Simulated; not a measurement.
# Timings for C3H2BrCl3: r²SCAN, CCSD(T) and more

C3H2BrCl3 (SMILES ClCC(Cl)=C(Cl)Br) has 9 atoms, and is taken here as neutral and with spin multiplicity 1. A run at the CCSD(T)/def2-SVP level (138 basis functions) took 25 s, on 4 threads of an Arm Neoverse V1. Every run below took under a minute.

Neighbour distances: C–Br 1.88 Å, C–Cl 1.73 to 1.81 Å, C–C 1.36 to 1.49 Å, C–H 1.10 to 1.11 Å. Single points, computed with an electronic-structure code. Hardware for each run: 4 threads of an Arm Neoverse V1.
- MP2 (def2-TZVPP, 295 functions; 27 frozen orbitals): 10 s; energy −4067.04783 hartree, correlation energy −1.33545 hartree
- CCSD(T) (def2-SVP, 138 functions; 27 frozen orbitals): 25 s; energy −4065.91272 hartree, correlation energy −1.12356 hartree

No cost ratio is given, since the runs differ in settings.

Another geometry was used too. Neighbour distances: C–Br 1.88 Å, C–Cl 1.72 to 1.80 Å, C–C 1.34 to 1.49 Å, C–H 1.09 Å. Single point, run with an electronic-structure code. Settings: def2-SVP (138 functions); no search from other starts. r²SCAN-D4 took 2.1 s on 4 threads of an Arm Neoverse V1. Result: energy −4069.25605 hartree.

The CCSD(T)/def2-SVP run was launched with `dft run input.yaml --threads 4 --pin off --max-ram 7830MiB --events-out events.jsonl --progress --plain --runs-dir runs`.

Each time is the wall time of a single run on a shared host, where other jobs can slow it. The times of the program are those of a development build of December 2026. Unless noted, its times include a search for a lower state from other starts. The results hold for the settings shown, and need not be converged.
